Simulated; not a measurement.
# The cost of calculations on GeHO2

GeHO2 has 4 atoms, and is taken here as neutral and with spin multiplicity 2. A run at the MP2/def2-TZVPP level (124 basis functions) finished in 12 s, on 1 thread of an Arm Neoverse V2.

Neighbour distances: Ge–O 1.70 to 1.77 Å, O–H 0.97 Å. Single points, computed with an electronic-structure code. Settings: def2-TZVPP (124 functions); unrestricted. Hardware for each run: 1 thread of an Arm Neoverse V2.

| Method | Energy (hartree) | Correlation energy (hartree) | Wall time | Notes |
| --- | --- | --- | --- | --- |
| PBE | −2227.63974 | – | 4.5 s |  |
| HF | −2225.73367 | – | 14 s |  |
| B3LYP | −2228.14705 | – | 6.6 s |  |
| ωB97M-V | −2227.94232 | – | 37 s |  |
| MP2 | −2226.39471 | −0.66101 | 12 s | 11 frozen orbitals |

No ratio to PBE is drawn for B3LYP, ωB97M-V or MP2, because of searches for a lower state.

The MP2 run was launched with `dft run input.yaml --threads 1 --pin off --max-ram 3480MiB --events-out events.jsonl --progress --plain --runs-dir runs`.

Each time is the wall time of a single run on a host shared with other jobs, which makes it rough. The program was a development build of December 2026, and later builds may differ in speed. Unless noted, its times include a search for a lower state from other starts. Results belong to these settings; their convergence is not shown here.
